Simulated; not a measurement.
# How long does r²SCAN take for Mg2S?

The system is a crystal of composition Mg2S. A run at the r²SCAN level (3 atoms, 12×12×6 k mesh) took 15 s, on 1 thread of an Intel Xeon 6975P-C (Granite Rapids).

Cell: 3 atoms, space group P-3m1, edges of 3.623, 3.623 and 5.556 Å, angles of 90°, 90° and 60°, 21.06 Å³ per atom. Single points with forces and stress, run with an electronic-structure code. Settings: a 12×12×6 k mesh; no spin polarisation. Each run used 1 thread of an Intel Xeon 6975P-C (Granite Rapids).
- PBE (plane waves to 420 eV with PAW; also bands on a path, DOS, Bader charges, populations and fields on a grid): 42 s; no gap, pressure 0.0 GPa, largest force 0.000 eV/Å
- r²SCAN (plane waves to 500 eV with PAW): 15 s; no gap, pressure −0.8 GPa, largest force 0.138 eV/Å

No cost ratio is given, since the runs differ in settings.

The r²SCAN run was launched with `dft run input.yaml --threads 1 --pin off --max-ram 2560MiB --backend cpu --events-out ev --progress --plain --runs-dir out`.

Each time is the wall time of a single run on a shared host, where other jobs can slow it. The times of the program are those of a development build of December 2026. The results hold for the settings shown, and need not be converged.
